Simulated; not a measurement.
# What PBE and PBE0 cost for C34H30S6Si2

C34H30S6Si2 has 72 atoms, and is taken here with a charge of +1 and with spin multiplicity 2. A run at the PBE0-D4/def2-SVP level (770 basis functions) took 18 s, on one NVIDIA H100 GPU and 4 threads of an AMD EPYC 7R13 (Zen 3). Every run below took under a minute.

Neighbour distances: C–S 1.75 to 1.76 Å, Si–C 1.85 to 1.89 Å, C–C 1.24 to 1.44 Å, C–H 1.10 to 1.11 Å. Single points, run with an electronic-structure code. Settings: def2-SVP (770 functions); unrestricted; no search from other starts; density fitting. Hardware for each run: one NVIDIA H100 GPU and 4 threads of an AMD EPYC 7R13 (Zen 3).

| Method | Energy (hartree) | Wall time | Notes |
| --- | --- | --- | --- |
| PBE-D4 | −4276.84352 | 9.0 s | started from an earlier run |
| revPBE-D4 | −4279.14913 | 10 s | started from an earlier run |
| PBE0-D4 | −4277.17750 | 18 s |  |

No ratio to PBE-D4 is drawn for PBE0-D4, since the runs differ in settings.

The PBE0-D4 run was launched with `dft run in.yaml --threads 4 --pin off --events-out ev --progress --plain --max-ram 46080MiB --backend cuda --devices 0, --max-vram 37GiB`.

Times are wall-clock times, each measured once on a host shared with other jobs, which makes it rough. Other jobs may have used the GPU too. The times of the program are those of a development build of December 2026. Results belong to these settings; their convergence is not shown here.
